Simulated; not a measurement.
# The cost of calculations on C2H9FSi2

C2H9FSi2 (SMILES C[SiH2]C[SiH2]F) has 14 atoms, and is taken here as neutral and with spin multiplicity 1. A run at the CCSD(T)/def2-TZVPP level (303 basis functions) finished in 6.8 min, on 4 threads of an Intel Xeon Platinum 8488C (Sapphire Rapids). Every run below took under ten minutes.

Neighbour distances: Si–F 1.61 Å, Si–C 1.85 to 1.88 Å, Si–H 1.48 to 1.49 Å, C–H 1.09 to 1.10 Å. Single points, computed with an electronic-structure code. Each one ran with 4 threads of an Intel Xeon Platinum 8488C (Sapphire Rapids).

| Method | Basis | Energy (hartree) | Correlation energy (hartree) | HOMO–LUMO gap (eV) | Dipole (D) | Wall time | Notes |
| --- | --- | --- | --- | --- | --- | --- | --- |
| BLYP-D4 | def2-TZVPP (303 functions) | −760.58469 | – | 6.74 | – | 2.3 s |  |
| revPBE-D4 | def2-TZVPP (303 functions) | −760.47884 | – | 6.80 | – | 2.5 s |  |
| B97M-V | def2-TZVPP (303 functions) | −760.45747 | – | 7.34 | – | 7.5 s |  |
| r²SCAN-D4 | def2-TZVPP (303 functions) | −760.49430 | – | 7.41 | 2.09 | 4.6 s | also forces |
| HSE06-D4 | def2-TZVPP (303 functions) | −760.17840 | – | 8.11 | – | 3.6 s |  |
| PBE0-D4 | def2-TZVPP (303 functions) | −760.20197 | – | 8.88 | – | 3.4 s |  |
| ωB97X-V | def2-TZVPP (303 functions) | −760.49254 | – | 13.23 | – | 7.5 s |  |
| B2PLYP | def2-TZVPP (303 functions) | −760.26283 | – | – | – | 6.5 s | 13 frozen orbitals |
| MP2 | def2-QZVPP (581 functions) | −759.42016 | −0.92196 | – | – | 27 s | 13 frozen orbitals |
| RPA@PBE | def2-TZVPP (303 functions) | −759.87408 | −1.46732 | – | – | 6.0 s | 13 frozen orbitals |
| CCSD(T) | def2-TZVPP (303 functions) | −759.41748 | −0.94644 | – | – | 6.8 min | 13 frozen orbitals |

At the same numerical settings on the same kind of machine, B2PLYP/def2-TZVPP took about 2.8 times as long as BLYP-D4/def2-TZVPP, RPA@PBE/def2-TZVPP about 2.6 times and CCSD(T)/def2-TZVPP about 180 times. No ratio to BLYP-D4/def2-TZVPP is drawn for r²SCAN-D4/def2-TZVPP or MP2/def2-QZVPP, since the runs differ in settings.

The CCSD(T)/def2-TZVPP run was launched with `dft run in.yaml --threads 4 --pin off --events-out ev --progress --plain --max-ram 10444MiB`.

Times are wall-clock times, each measured once on a shared host, where other jobs can slow it. The times of the program are those of a development build of December 2026. Unless noted, its times include a search for a lower state from other starts. Results belong to these settings; their convergence is not shown here.
